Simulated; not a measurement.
How long does CCSDT(Q) take for HfN2?

HfN2 has 3 atoms, and is taken here as neutral and with spin multiplicity 1. A run at the CCSDT(Q)/def2-SVP level (60 basis functions) took 3.5 s, on one NVIDIA H100 GPU and 2 threads of an AMD EPYC 7R13 (Zen 3). Every run below took under a minute.

Neighbour distances: Hf–N 2.01 Å, N–N 1.14 Å. Single points, run with an electronic-structure code. Settings: core potential.

Method    Basis                       Energy (hartree)  Correlation energy (hartree)  Dipole (D)  Wall time  Hardware                                            Notes
PBE       def2-TZVPP (118 functions)  −157.36435        –                             –           19 s       1 × NVIDIA H100 + 2 threads, AMD EPYC 7R13 (Zen 3)  unrestricted
B97M-V    def2-TZVPP (118 functions)  −157.43407        –                             –           21 s       1 × NVIDIA H100 + 2 threads, AMD EPYC 7R13 (Zen 3)  unrestricted
r²SCAN    def2-TZVPP (118 functions)  −157.41942        –                             2.93        25 s       1 × NVIDIA H100 + 2 threads, AMD EPYC 7R13 (Zen 3)  unrestricted; also forces
HF        def2-TZVPP (118 functions)  −156.33226        –                             –           44 s       1 thread, AMD EPYC 7R13 (Zen 3)                     unrestricted
B3LYP     def2-TZVPP (118 functions)  −157.47463        –                             –           9.5 s      1 × NVIDIA H100 + 2 threads, AMD EPYC 7R13 (Zen 3)  unrestricted
PBE0      def2-TZVPP (118 functions)  −157.31519        –                             2.77        30 s       1 × NVIDIA H100 + 2 threads, AMD EPYC 7R13 (Zen 3)  unrestricted; also forces
ωB97M-V   def2-TZVPP (118 functions)  −157.34179        –                             2.59        17 s       1 × NVIDIA H100 + 2 threads, AMD EPYC 7R13 (Zen 3)  unrestricted; also forces
B2PLYP    def2-TZVPP (118 functions)  −157.20760        –                             –           7.5 s      1 × NVIDIA H100 + 2 threads, AMD EPYC 7R13 (Zen 3)  6 frozen orbitals; unrestricted
RPA@PBE   def2-TZVPP (118 functions)  −157.02463        −0.73921                      –           15 s       1 × NVIDIA H100 + 2 threads, AMD EPYC 7R13 (Zen 3)  6 frozen orbitals; unrestricted
CCSD(T)   def2-TZVPP (118 functions)  −156.80424        −0.51476                      –           5.5 s      1 × NVIDIA H100 + 2 threads, AMD EPYC 7R13 (Zen 3)  6 frozen orbitals; also forces
CCSDT(Q)  def2-SVP (60 functions)     −156.57702        −0.43246                      –           3.5 s      1 × NVIDIA H100 + 2 threads, AMD EPYC 7R13 (Zen 3)  6 frozen orbitals

No ratio to PBE/def2-TZVPP is drawn for the higher levels, because of different settings or searches for a lower state. ⟨S²⟩ of the unrestricted determinant reaches 1.59, against 0.00 for a pure spin state.

The CCSDT(Q)/def2-SVP run was launched with:
    dft run in.yaml --threads 2 --pin off --events-out ev --progress --plain --max-ram 16896MiB --backend cuda --devices 0, --max-vram 18GiB

Each time is the wall time of a single run on a host shared with other jobs, which makes it rough. Other jobs may have used the GPU too. The program was a development build of December 2026, and later builds may differ in speed. Unless noted, its times include a search for a lower state from other starts. The results hold for the settings shown, and need not be converged.
